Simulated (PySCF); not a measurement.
# Timings for C5H7S2: PBE and PBE0

C5H7S2 (SMILES CC(=S)C1([S-])CC1) has 14 atoms, and is taken here with a charge of −1 and with spin multiplicity 1. An NMR calculation at the PBE0/pcSseg-1 level (168 basis functions) finished in 20 s in PySCF, on 1 thread of an Intel Xeon 6975P-C (Granite Rapids).

Neighbour distances: C–S 1.67 to 1.78 Å, C–C 1.46 to 1.51 Å, C–H 1.08 to 1.09 Å. NMR calculations, run with PySCF 2.14.0 (with in-house routines). Settings: pcSseg-1 (168 functions); density fitting. Hardware for each run: 1 thread of an Intel Xeon 6975P-C (Granite Rapids).

| Method | Mean C shielding (ppm) | Mean H shielding (ppm) | HOMO–LUMO gap (eV) | Wall time | Notes |
| --- | --- | --- | --- | --- | --- |
| PBE | 121.2 | 30.04 | 2.53 | 22 s |  |
| PBE0 | 124.9 | 30.19 | 4.36 | 20 s | also field gradients and a triplet excitation |

No cost ratio is given, since the runs differ in settings.

Times are wall-clock times, each measured once on a shared host, where other jobs can slow it. The results hold for the settings shown, and need not be converged.
